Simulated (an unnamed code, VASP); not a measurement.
Timings for Mg32HO32: PBE, PBE0 and more

The system is a supercell of composition Mg32HO32 with a charge of +1 per cell. A run at the PBE0 level (65 atoms, 1×1×1 shifted k mesh) needed 32 s in the unnamed code, on one NVIDIA H100 GPU and 2 threads of an AMD EPYC 7R13 (Zen 3).

Cell: 65 atoms, edges of 8.429 Å, angles of 90°, 9.21 Å³ per atom. Single points with forces, populations and analysis of states, run with the unnamed code. Settings: plane waves to 420 eV with PAW; a 1×1×1 shifted k mesh; no spin polarisation; symmetry off. Each one ran with one NVIDIA H100 GPU and 2 threads of an AMD EPYC 7R13 (Zen 3).

Method  Gap (eV)  Largest force (eV/Å)  Wall time
LDA     5.50      0.088                 3.6 s
PBE     5.59      0.248                 3.6 s
PBE0    8.13      0.941                 32 s

No ratio to PBE is drawn for PBE0, because of a GPU on a shared host. The gap is 2.54 eV wider with PBE0 than with PBE.

The cell is the same as above. Single points with forces and stress, run with VASP 6.6.1. Settings: plane waves to 520 eV with PAW (H, Mg, O); no spin polarisation.

Method  k mesh         Largest force (eV/Å)  Hardware                                                 Notes
PBEsol  2×2×2 shifted  0.164                 1 MPI rank, Intel Xeon (Emerald Rapids)
r²SCAN  1×1×1 shifted  0.572                 1 MPI rank, Intel Xeon Platinum 8488C (Sapphire Rapids)  symmetry off

The PBE0 run was launched with:
    dft run in.yaml --threads 2 --pin off --max-ram 30400MiB --runs-dir r --events-out ev --progress --plain --backend cuda --devices 0, --max-vram 18GiB

Each time is the wall time of a single run on a shared host, where other jobs can slow it. Other jobs may have used the GPU too. The unnamed code was a development build of December 2026, and later builds may differ in speed. Gaps lie between the cell's highest filled and lowest empty level on the k mesh. The 1×1×1 mesh is coarse, and a denser one would cost more. Results belong to these settings; their convergence is not shown here.
